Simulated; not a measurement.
# The cost of calculations on C2H8BGaOSi

C2H8BGaOSi has 14 atoms, and is taken here with a charge of +1 and with spin multiplicity 2. A run at the CCSD(T)/def2-TZVPP level (326 basis functions) finished in 31 s, on one NVIDIA H100 GPU and 2 threads of an AMD EPYC 7R13 (Zen 3). Every run below took under a minute.

Neighbour distances include: Ga–Si 2.42 Å, Si–O 1.68 Å, C–O 1.33 Å, C–C 1.35 Å. Single points, run with an electronic-structure code. Settings: unrestricted. Each run used one NVIDIA H100 GPU and 2 threads of an AMD EPYC 7R13 (Zen 3).

| Method | Basis | Energy (hartree) | Correlation energy (hartree) | Wall time | Notes |
| --- | --- | --- | --- | --- | --- |
| PBE-D4 | def2-TZVPP (326 functions) | −2394.50208 | – | 13 s |  |
| r²SCAN-D4 | def2-TZVPP (326 functions) | −2395.03047 | – | 9.0 s |  |
| B3LYP-D4 | def2-TZVPP (326 functions) | −2395.27152 | – | 9.5 s |  |
| PBE0-D4 | def2-TZVPP (326 functions) | −2394.57911 | – | 7.5 s |  |
| ωB97M-V | def2-TZVPP (326 functions) | −2394.94681 | – | 14 s |  |
| B2PLYP | def2-TZVPP (326 functions) | −2394.52231 | – | 7.0 s | 18 frozen orbitals |
| MP2 | def2-QZVPP (627 functions) | −2393.19783 | −1.24721 | 13 s | 18 frozen orbitals |
| CCSD(T) | def2-TZVPP (326 functions) | −2392.94239 | −1.05012 | 31 s | 18 frozen orbitals |

No ratio to PBE-D4/def2-TZVPP is drawn for the higher levels, because of different settings or searches for a lower state.

The CCSD(T)/def2-TZVPP run was launched with `dft run in.yaml --threads 2 --pin off --events-out ev --progress --plain --max-ram 22528MiB --backend cuda --devices 0, --max-vram 18GiB`.

Each time is the wall time of a single run on a host shared with other jobs, which makes it rough. Other jobs may have used the GPU too. The times of the program are those of a development build of December 2026. Unless noted, its times include a search for a lower state from other starts. Results belong to these settings; their convergence is not shown here.
